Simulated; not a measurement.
# What r²SCAN and HSE06 cost for Ga12SiN11

The system is a supercell of composition Ga12SiN11. A run at the HSE06 level (24 atoms, 1×1×1 shifted k mesh) needed 8.8 s, on one NVIDIA H100 GPU and 4 threads of an AMD EPYC 7R13 (Zen 3).

Cell: 24 atoms, edges of 6.361, 6.361 and 9.542 Å, angles of 60°, 11.38 Å³ per atom. Single points with forces, populations and analysis of states, computed with an electronic-structure code. Settings: a 1×1×1 shifted k mesh; spin-polarised; symmetry off.

| Method | Basis | Gap (eV) | Largest force (eV/Å) | Net moment (μB) | Wall time | Hardware |
| --- | --- | --- | --- | --- | --- | --- |
| r²SCAN | PAW, 500 eV | 1.20 | 0.121 | 1.00 | 24 s | 4 threads, AMD EPYC 7R13 (Zen 3) |
| HSE06 | PAW, 420 eV | 2.00 | 0.143 | 1.00 | 8.8 s | 1 × NVIDIA H100 + 4 threads, AMD EPYC 7R13 (Zen 3) |

No ratio is drawn from the two times, since the runs differ in hardware and settings. At one k point in this cell, the results of HSE06 may be off.

The HSE06 run was launched with `dft run in.yaml --threads 4 --pin off --max-ram 42750MiB --runs-dir r --events-out ev --progress --plain --backend cuda --devices 0, --max-vram 37GiB`.

Each time is the wall time of a single run on a shared host, where other jobs can slow it. Other jobs may have used the GPU too. The times of the program are those of a development build of December 2026. With spin, its times can include a search for a lower state. Gaps lie between the cell's highest filled and lowest empty level on the k mesh. The 1×1×1 mesh is coarse, and a denser one would cost more. Results belong to these settings; their convergence is not shown here.
